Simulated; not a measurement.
SiO at 13 levels of theory: results, times and hardware

SiO has 2 atoms, and is taken here with a charge of −1 and with spin multiplicity 2. A run at the CCSDT(Q)/aug-cc-pVDZ level (50 basis functions) took 49 s, on 1 thread of an Arm Neoverse V2. Every run below took under a minute.

Neighbour distances: Si–O 1.56 Å. Single points, computed with an electronic-structure code.

Method    Basis                       Energy (hartree)  Correlation energy (hartree)  Wall time  Hardware                                            Notes
LDA       aug-cc-pVDZ (50 functions)  −363.04720        –                             1.2 s      1 thread, Arm Neoverse V2                           unrestricted
PBE       aug-cc-pVDZ (50 functions)  −364.51647        –                             2.5 s      1 thread, Arm Neoverse V2                           unrestricted
r²SCAN    aug-cc-pVDZ (50 functions)  −364.67138        –                             6.5 s      1 thread, Arm Neoverse V2                           unrestricted; also forces
HF        aug-cc-pVDZ (50 functions)  −363.79436        –                             1.2 s      1 thread, Arm Neoverse V2                           unrestricted
B3LYP     aug-cc-pVDZ (50 functions)  −364.75659        –                             1.5 s      1 thread, Arm Neoverse V2                           unrestricted
BHLYP     aug-cc-pVDZ (50 functions)  −364.69230        –                             1.4 s      1 thread, Arm Neoverse V2                           unrestricted
ωB97M-V   aug-cc-pVDZ (50 functions)  −364.70121        –                             6.0 s      1 thread, Arm Neoverse V2                           unrestricted; also forces
B2PLYP    aug-cc-pVDZ (50 functions)  −364.55801        –                             1.6 s      1 thread, Arm Neoverse V2                           6 frozen orbitals; unrestricted
MP2       aug-cc-pVDZ (50 functions)  −364.09774        −0.30338                      1.1 s      1 thread, Arm Neoverse V2                           no frozen orbitals; unrestricted
RPA@PBE   aug-cc-pVDZ (50 functions)  −364.22721        −0.45631                      3.2 s      1 thread, Arm Neoverse V2                           6 frozen orbitals; unrestricted
CCSD(T)   aug-cc-pVDZ (50 functions)  −364.10817        −0.31381                      8.5 s      1 thread, Arm Neoverse V2                           6 frozen orbitals; unrestricted; also forces
CCSD(T)   aug-cc-pVTZ (96 functions)  −364.20597        −0.37424                      6.5 s      1 × NVIDIA H100 + 2 threads, AMD EPYC 7R13 (Zen 3)  6 frozen orbitals; unrestricted; also forces
CCSDT     6-31G* (34 functions)       −364.01883        −0.28023                      3.6 s      1 thread, Arm Neoverse V2                           6 frozen orbitals; restricted open-shell
CCSDT(Q)  aug-cc-pVDZ (50 functions)  −364.11046        −0.31610                      49 s       1 thread, Arm Neoverse V2                           6 frozen orbitals; unrestricted

No ratio to PBE/aug-cc-pVDZ is drawn for the higher levels, because of different hardware or settings or searches for a lower state. The highest filled level lies above zero in at least one run, where the extra charge is then held only by the finite basis. CCSDT(Q)/aug-cc-pVDZ lies 2.29 millihartree below CCSD(T)/aug-cc-pVDZ.

The CCSDT(Q)/aug-cc-pVDZ run was launched with:
    dft run in.yaml --threads 1 --pin off --events-out ev --progress --plain --max-ram 2393MiB

Each time is the wall time of a single run on a host shared with other jobs, which makes it rough. Other jobs may have used the GPU too. The program was a development build of December 2026, and later builds may differ in speed. Unless noted, its times include a search for a lower state from other starts. The results hold for the settings shown, and need not be converged.
